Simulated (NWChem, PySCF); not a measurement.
BP2H7: results and run times by method

BP2H7 (SMILES P[BH2-][PH3+]) has 10 atoms, and is taken here as neutral and with spin multiplicity 1. An NMR calculation at the PBE0/pcSseg-2 level (220 basis functions) finished in PySCF.

Neighbour distances: B–P 1.92 to 1.99 Å, P–H 1.38 to 1.39 Å, B–H 1.18 to 1.19 Å. Single points with forces, run with NWChem 7.3.0. Hardware for each run: 1 thread of an AMD EPYC 9R45 (Zen 5).

Method  Basis                  Energy (hartree)  HOMO–LUMO gap (eV)  Dipole (D)  Wall time  Notes
HF      3-21G (49 functions)   −706.51706        –                   –           1.8 s
B3LYP   6-31G* (67 functions)  −711.73425        6.31                3.74        17 s       Cartesian functions

No ratio is drawn from the two times, since the runs differ in settings.

Another geometry was used too. Neighbour distances: B–P 1.93 to 1.98 Å, P–H 1.42 to 1.43 Å, B–H 1.22 Å. NMR calculation, computed with PySCF 2.14.0 (with in-house routines). Settings: pcSseg-2 (220 functions); density fitting; PBE0. Result: mean H shielding 28.33 ppm, HOMO–LUMO gap 6.22 eV.

The B3LYP/6-31G* run was launched with:
    nwchem sp.nw > sp.out

Each time is the wall time of a single run on a shared host, where other jobs can slow it. The results hold for the settings shown, and need not be converged.
